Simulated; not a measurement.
# How long does r²SCAN take for C2H8InSi?

C2H8InSi (SMILES C[CH]([SiH3])[InH+]) has 12 atoms, and is taken here with a charge of +1 and with spin multiplicity 1. A run at the r²SCAN-D4/def2-SVP level (112 basis functions) took 1.2 s, on 2 threads of an Intel Xeon 6975P-C (Granite Rapids). Every run below took under ten seconds.

Neighbour distances include: In–C 2.41 Å, Si–C 1.94 Å, C–C 1.49 Å, In–H 1.89 Å. Single points, computed with an electronic-structure code. Each one ran with 2 threads of an Intel Xeon 6975P-C (Granite Rapids).

| Method | Basis | Energy (hartree) | HOMO–LUMO gap (eV) | Wall time | Notes |
| --- | --- | --- | --- | --- | --- |
| r²SCAN-D4 | def2-SVP (112 functions) | −560.18693 | 3.67 | 1.2 s | no search from other starts; core potential |
| HF | STO-3G (54 functions) | −6047.76085 | – | 0.30 s |  |

No ratio is drawn from the two times, since the runs differ in settings.

The r²SCAN-D4/def2-SVP run was launched with `dft run input.yaml --threads 2 --pin off --max-ram 4350MiB --events-out events.jsonl --progress --plain --runs-dir runs`.

Times are wall-clock times, each measured once on a host shared with other jobs, which makes it rough. The program was a development build of December 2026, and later builds may differ in speed. Unless noted, its times include a search for a lower state from other starts. The results hold for the settings shown, and need not be converged.
